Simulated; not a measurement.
# What PBE and CCSD(T) cost for CH3AlBCl

CH3AlBCl (SMILES [AlH2][CH]=BCl) has 7 atoms, and is taken here as neutral and with spin multiplicity 1. A run at the CCSD(T)/def2-TZVPP level (188 basis functions) took 30 s, on 2 threads of an Arm Neoverse V2. Every run below took under a minute.

Neighbour distances include: B–Cl 1.68 Å, Al–C 1.92 Å, B–C 1.37 Å, Al–H 1.58 to 1.59 Å. Single points, run with an electronic-structure code. Settings: def2-TZVPP (188 functions). Hardware for each run: 2 threads of an Arm Neoverse V2.

| Method | Energy (hartree) | Correlation energy (hartree) | HOMO–LUMO gap (eV) | Wall time | Notes |
| --- | --- | --- | --- | --- | --- |
| PBE-D4 | −767.00292 | – | – | 1.7 s |  |
| r²SCAN-D4 | −767.32357 | – | – | 3.8 s |  |
| B3LYP-D4 | −767.47659 | – | – | 2.2 s |  |
| PBE0-D4 | −767.07164 | – | 6.00 | 2.4 s |  |
| ωB97M-V | −767.34991 | – | – | 7.5 s |  |
| CCSD(T) | −766.33620 | −0.58706 | – | 30 s | 12 frozen orbitals |

On like hardware and at like settings, r²SCAN-D4 took about 2.2 times as long as PBE-D4, ωB97M-V about 4.4 times and CCSD(T) about 17 times.

The CCSD(T) run was launched with `dft run in.yaml --threads 2 --pin off --events-out ev --progress --plain --max-ram 4352MiB`.

Each time is the wall time of a single run on a host shared with other jobs, which makes it rough. The times of the program are those of a development build of December 2026. Unless noted, its times include a search for a lower state from other starts. The results hold for the settings shown, and need not be converged.
